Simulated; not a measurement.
# Timings for NaMnS2: PBE and r²SCAN

The system is a crystal of composition NaMnS2. A run at the r²SCAN level (8 atoms, 6×6×3 k mesh) needed 5.8 min, on 1 thread of an Arm Neoverse V1, building on an earlier run.

Starting cell: 4 atoms, space group R-3m, edges of 7.978 Å, angles of 30.1°, 28.34 Å³ per atom. Relaxation of cell and atoms, computed with an electronic-structure code. Further output: populations. Settings: plane waves to 420 eV with PAW; a 12×12×12 k mesh; spin-polarised. PBE took 8.2 min on 1 thread of an Arm Neoverse N1. Result: relaxed volume 28.80 Å³/atom, no gap, net moment 4.00 μB.

Another cell: 8 atoms, space group R-3m, edges of 3.613, 3.613 and 13.762 Å, angles of 74.8°, 105.2° and 120°, 18.53 Å³ per atom. Single point with forces, stress, DOS, Bader charges, populations and fields on a grid, computed with an electronic-structure code. Settings: plane waves to 500 eV with PAW; a 6×6×3 k mesh; spin-polarised; symmetry off; started from an earlier run. r²SCAN took 5.8 min on 1 thread of an Arm Neoverse V1. Result: no gap, pressure 0.4 GPa, largest force 0.281 eV/Å.

The r²SCAN run was launched with `dft run input.yaml --threads 1 --pin off --max-ram 2560MiB --backend cpu --events-out ev --progress --plain --runs-dir out`.

Each time is the wall time of a single run on a host shared with other jobs, which makes it rough. The program was a development build of December 2026, and later builds may differ in speed. With spin, its times can include a search for a lower state. Results belong to these settings; their convergence is not shown here.
